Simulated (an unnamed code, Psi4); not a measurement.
# How long does CCSD(T) take for NbCl5?

NbCl5 has 6 atoms, and is taken here with a charge of +1 and with spin multiplicity 2. A run at the CCSD(T)/def2-TZVPP level (266 basis functions) took 3.7 min in the unnamed code, on one NVIDIA H100 GPU and 2 threads of an AMD EPYC 7R13 (Zen 3).

Neighbour distances: Nb–Cl 2.20 to 2.45 Å. Single points, run with the unnamed code. Settings: def2-SVP (121 functions); unrestricted; core potential. Each one ran with 8 threads of an Arm Neoverse V2.

| Method | Energy (hartree) | Correlation energy (hartree) | Wall time | Notes |
| --- | --- | --- | --- | --- |
| BLYP | −2357.14582 | – | 3.3 s |  |
| PBE | −2356.27185 | – | 3.3 s |  |
| r²SCAN | −2357.07276 | – | 6.6 s |  |
| HF | −2353.01214 | – | 6.0 s |  |
| B3LYP | −2357.24949 | – | 2.5 s |  |
| PBE0-D4 | −2356.40406 | – | 2.6 s |  |
| ωB97M-V | −2356.96295 | – | 11 s |  |
| B2PLYP | −2356.30745 | – | 3.9 s | 25 frozen orbitals |
| MP2 | −2354.02711 | −1.01497 | 3.3 s | 25 frozen orbitals |
| RPA@PBE | −2354.48590 | −1.55997 | 5.1 s | 25 frozen orbitals |
| CCSD(T) | −2354.09322 | −1.08107 | 27 s | 25 frozen orbitals |

No ratio to PBE is drawn for the higher levels, because of different settings or searches for a lower state. MP2 gives 94 % of the correlation energy of CCSD(T).

Another geometry was used too. Neighbour distances: Nb–Cl 2.26 to 2.31 Å. Single points, run with the unnamed code. Settings: unrestricted; core potential.

| Method | Basis | Energy (hartree) | Correlation energy (hartree) | Wall time | Hardware | Notes |
| --- | --- | --- | --- | --- | --- | --- |
| PBE-D4 | def2-TZVPP (266 functions) | −2357.07829 | – | 97 s | 2 threads, AMD EPYC 7R13 (Zen 3) |  |
| MP2 | def2-QZVPP (431 functions) | −2355.40901 | −1.53984 | 94 s | 1 × NVIDIA H100 + 2 threads, AMD EPYC 7R13 (Zen 3) | 25 frozen orbitals |
| CCSD(T) | def2-TZVPP (266 functions) | −2355.32458 | −1.52710 | 3.7 min | 1 × NVIDIA H100 + 2 threads, AMD EPYC 7R13 (Zen 3) | 25 frozen orbitals |

No ratio to PBE-D4/def2-TZVPP is drawn for MP2/def2-QZVPP or CCSD(T)/def2-TZVPP, since the runs differ in hardware and settings.

Neighbour distances: Nb–Cl 2.26 to 2.31 Å. Single points, run with Psi4 1.11. Settings: def2-TZVP (225 functions); unrestricted; density fitting; core potential.

| Method | Energy (hartree) | Correlation energy (hartree) | Notes |
| --- | --- | --- | --- |
| HF | −2353.75839 | – |  |
| ωB97M-V | −2357.71190 | – |  |
| B2PLYP | −2357.18363 | – | 25 frozen orbitals; density fitting for correlation |
| MP2 | −2355.11402 | −1.33610 | 25 frozen orbitals; density fitting for correlation |

No ratio to HF is drawn for ωB97M-V, B2PLYP or MP2, since the runs differ in hardware or settings.

The CCSD(T)/def2-TZVPP run was launched with `dft run in.yaml --threads 2 --pin off --events-out ev --progress --plain --max-ram 22528MiB --backend cuda --devices 0, --max-vram 18GiB`.

Each time is the wall time of a single run on a host shared with other jobs, which makes it rough. Other jobs may have used the GPU too. The unnamed code was a development build of December 2026, and later builds may differ in speed. Unless noted, its times include a search for a lower state from other starts. Results belong to these settings; their convergence is not shown here.
